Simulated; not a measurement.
# What r²SCAN and CCSD(T) cost for CH7GeMgS

CH7GeMgS (SMILES [CH3][GeH2][SH+][MgH]) has 11 atoms, and is taken here with a charge of +1 and with spin multiplicity 1. A run at the CCSD(T)/def2-SVP level (117 basis functions) needed 17 s, on 2 threads of an Intel Xeon at 2.7 GHz.

Neighbour distances include: Ge–S 2.36 Å, Ge–C 1.93 Å, Mg–S 2.50 Å, Ge–H 1.53 Å. Single points, computed with an electronic-structure code. Hardware for each run: 2 threads of an Intel Xeon at 2.7 GHz.

| Method | Basis | Energy (hartree) | Correlation energy (hartree) | HOMO–LUMO gap (eV) | Wall time | Notes |
| --- | --- | --- | --- | --- | --- | --- |
| PBE0 | def2-TZVPD (235 functions) | −2716.84697 | – | 6.37 | 11 s | also forces |
| MP2 | def2-TZVPP (251 functions) | −2715.10751 | −0.81258 | – | 9.3 s | 16 frozen orbitals |
| CCSD(T) | def2-SVP (117 functions) | −2714.38722 | −0.61107 | – | 17 s | 16 frozen orbitals |

No ratio to PBE0/def2-TZVPD is drawn for MP2/def2-TZVPP or CCSD(T)/def2-SVP, since the runs differ in settings.

Another geometry was used too. Neighbour distances include: Ge–S 2.28 Å, Ge–C 1.98 Å, Mg–S 2.45 Å, Ge–H 1.51 Å. Single point, run with an electronic-structure code. Settings: def2-SVP (117 functions); no search from other starts. r²SCAN-D4 took 2.6 s on 2 threads of an Intel Xeon at 2.7 GHz. Result: energy −2716.79806 hartree.

The CCSD(T)/def2-SVP run was launched with `dft run input.yaml --threads 2 --pin off --max-ram 4350MiB --events-out events.jsonl --progress --plain --runs-dir runs`.

Times are wall-clock times, each measured once on a host shared with other jobs, which makes it rough. The times of the program are those of a development build of December 2026. Unless noted, its times include a search for a lower state from other starts. Results belong to these settings; their convergence is not shown here.
